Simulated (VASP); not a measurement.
OsGa at 2 levels of theory: results, times and hardware

The system is a periodic cell of composition OsGa. A run at the r²SCAN level (4 atoms, 1×3×3 k mesh) finished in 2.3 min in VASP, with 1 MPI rank on an Intel Xeon Platinum 8481C (Sapphire Rapids). Every run below took under five minutes.

Cell: 4 atoms, space group P1, edges of 7.245, 3.541 and 3.639 Å, angles of 58.5°, 60.3° and 60.6°, 16.43 Å³ per atom. Single points with forces and stress, computed with VASP 6.6.1. Settings: a 1×3×3 k mesh; no spin polarisation.

Method  Basis                   Gap (eV)  Pressure (GPa)  Largest force (eV/Å)  Wall time  Hardware
PBE     PAW (Ga_d, Os), 600 eV  none      6.1             4.071                 26 s       1 MPI rank, Intel Xeon Platinum 8488C (Sapphire Rapids)
r²SCAN  PAW (Ga_d, Os), 660 eV  none      1.2             3.985                 2.3 min    1 MPI rank, Intel Xeon Platinum 8481C (Sapphire Rapids)

No cost ratio is given, since the runs differ in hardware and settings. The forces show that the atoms are well away from equilibrium. The time of r²SCAN includes a first step with PBE, which took 38 s.

Each step of the r²SCAN run was launched with:
    mpirun -np 1 vasp_std > vasp.out

Each time is the wall time of a single run on a host shared with other jobs, which makes it rough. The 1×3×3 mesh is coarse, and a denser one would cost more. The results hold for the settings shown, and need not be converged.
